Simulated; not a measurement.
# Si2HOClF2: results and run times by method

Si2HOClF2 (SMILES F[SiH](F)O[Si]Cl) has 7 atoms, and is taken here as neutral and with spin multiplicity 3, which need not be its ground state. A run at the PBE0/def2-SVPD level (152 basis functions) needed 7.5 s, on 1 thread of an Intel Xeon 6975P-C (Granite Rapids). Every run below took under ten seconds.

Neighbour distances: Si–Cl 2.13 Å, Si–F 1.60 Å, Si–O 1.64 to 1.66 Å, Si–H 1.47 Å. Single point, run with an electronic-structure code. Settings: def2-SVPD (152 functions); unrestricted. PBE0 took 7.5 s on 1 thread of an Intel Xeon 6975P-C (Granite Rapids). Result: energy −1313.66148 hartree.

Another geometry was used too. Neighbour distances: Si–Cl 2.05 Å, Si–F 1.59 Å, Si–O 1.60 to 1.63 Å, Si–H 1.43 Å. Single point, computed with an electronic-structure code. Settings: def2-SVP (101 functions); unrestricted; no search from other starts. r²SCAN-D4 took 3.6 s on 1 thread of an Intel Xeon 6975P-C (Granite Rapids). Result: energy −1314.09525 hartree.

The PBE0/def2-SVPD run was launched with `dft run input.yaml --threads 1 --pin off --max-ram 2610MiB --events-out events.jsonl --progress --plain --runs-dir runs`.

Each time is the wall time of a single run on a shared host, where other jobs can slow it. The times of the program are those of a development build of December 2026. Unless noted, its times include a search for a lower state from other starts. The results hold for the settings shown, and need not be converged.
